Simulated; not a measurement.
# What PBE and CCSD(T) cost for BSiH2I

BSiH2I has 5 atoms, and is taken here as neutral and with spin multiplicity 1. A run at the CCSD(T)/def2-TZVPP level (151 basis functions) took 16 s, on 2 threads of an Intel Xeon Platinum 8488C (Sapphire Rapids).

Neighbour distances: B–I 2.10 Å, B–Si 1.82 Å, Si–H 1.71 Å, B–H 1.32 Å. Single points, run with an electronic-structure code. Settings: def2-TZVPP (151 functions); core potential. Each run used 2 threads of an Intel Xeon Platinum 8488C (Sapphire Rapids).
- PBE-D4: 1.1 s; energy −613.02646 hartree
- r²SCAN-D4: 1.8 s; energy −613.29329 hartree
- B3LYP-D4: 1.5 s; energy −613.34741 hartree
- PBE0-D4: 1.4 s; energy −613.08127 hartree, HOMO–LUMO gap 4.99 eV
- ωB97M-V: 4.2 s; energy −613.16885 hartree
- CCSD(T) (10 frozen orbitals): 16 s; energy −612.13328 hartree, correlation energy −0.73861 hartree

At the same numerical settings on the same kind of machine, r²SCAN-D4 took about 1.6 times as long as PBE-D4, ωB97M-V about 3.8 times and CCSD(T) about 15 times.

The CCSD(T) run was launched with `dft run in.yaml --threads 2 --pin off --events-out ev --progress --plain --max-ram 4352MiB`.

Times are wall-clock times, each measured once on a host shared with other jobs, which makes it rough. The times of the program are those of a development build of December 2026. Unless noted, its times include a search for a lower state from other starts. Results belong to these settings; their convergence is not shown here.
